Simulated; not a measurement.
# WB7: results and run times by method

WB7 has 8 atoms, and is taken here as neutral and with spin multiplicity 2. A run at the CCSD(T)/def2-SVP level (130 basis functions) finished in 87 s, on 4 threads of an Arm Neoverse V1, building on an earlier run. Every run below took under five minutes.

Neighbour distances: W–B 1.96 to 2.03 Å, B–B 1.58 to 1.88 Å. Single points, computed with an electronic-structure code. Settings: unrestricted; no search from other starts; core potential; started from an earlier run. Hardware for each run: 4 threads of an Arm Neoverse V1.
- PBE-D4 (def2-TZVP, 257 functions; also forces): 7.0 s; energy −240.59554 hartree, dipole 7.35 D
- r²SCAN-D4 (def2-TZVP, 257 functions): 14 s; energy −240.74013 hartree
- B3LYP-D4 (def2-TZVP, 257 functions): 11 s; energy −240.84105 hartree
- PBE0-D4 (def2-TZVP, 257 functions): 11 s; energy −240.55645 hartree
- ωB97M-V (def2-TZVP, 257 functions): 75 s; energy −240.60881 hartree
- CCSD(T) (def2-SVP, 130 functions; 7 frozen orbitals): 87 s; energy −239.61430 hartree, correlation energy −0.89364 hartree

No ratio to PBE-D4/def2-TZVP is drawn for the higher levels, since the runs differ in settings. ⟨S²⟩ of the unrestricted determinant reaches 3.35, against 0.75 for a pure spin state. The T1 diagnostic reaches 0.068, so coupled cluster is less dependable here than usual.

The CCSD(T)/def2-SVP run was launched with `dft run in.yaml --threads 4 --pin off --events-out ev --progress --plain --max-ram 4787MiB`.

Each time is the wall time of a single run on a host shared with other jobs, which makes it rough. The times of the program are those of a development build of December 2026. The results hold for the settings shown, and need not be converged.
